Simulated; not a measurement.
NiF2: results and run times by method

The system is a crystal of composition NiF2. A run at the HSE06 level (3 atoms, 6×6×4 k mesh) took 46 s, on 2 threads of an Arm Neoverse V1. Every run below took under a minute.

Cell: 3 atoms, space group P-3m1, edges of 3.100, 3.100 and 5.120 Å, angles of 90°, 90° and 120°, 14.21 Å³ per atom. Single points with forces, stress and populations, run with an electronic-structure code. Settings: spin-polarised. Each run used 2 threads of an Arm Neoverse V1.

Method  Basis        k mesh   Gap (eV)  Pressure (GPa)  Largest force (eV/Å)  Net moment (μB)  Wall time  Notes
PBE     PAW, 420 eV  12×12×8  1.48      0.0             0.000                 2.00             12 s
r²SCAN  PAW, 500 eV  12×12×8  3.09      −3.9            0.285                 2.00             28 s       also fields on a grid
HSE06   PAW, 420 eV  6×6×4    6.06      −2.5            0.312                 2.00             46 s       also fields on a grid

No ratio to PBE is drawn for r²SCAN or HSE06, since the runs differ in settings.

The HSE06 run was launched with:
    dft run input.yaml --threads 2 --pin off --max-ram 2662MiB --backend cpu --events-out ev --progress --plain --runs-dir out

Each time is the wall time of a single run on a host shared with other jobs, which makes it rough. The program was a development build of December 2026, and later builds may differ in speed. With spin, its times can include a search for a lower state. Gaps are read on the k mesh, which can miss the band edges. Results belong to these settings; their convergence is not shown here.
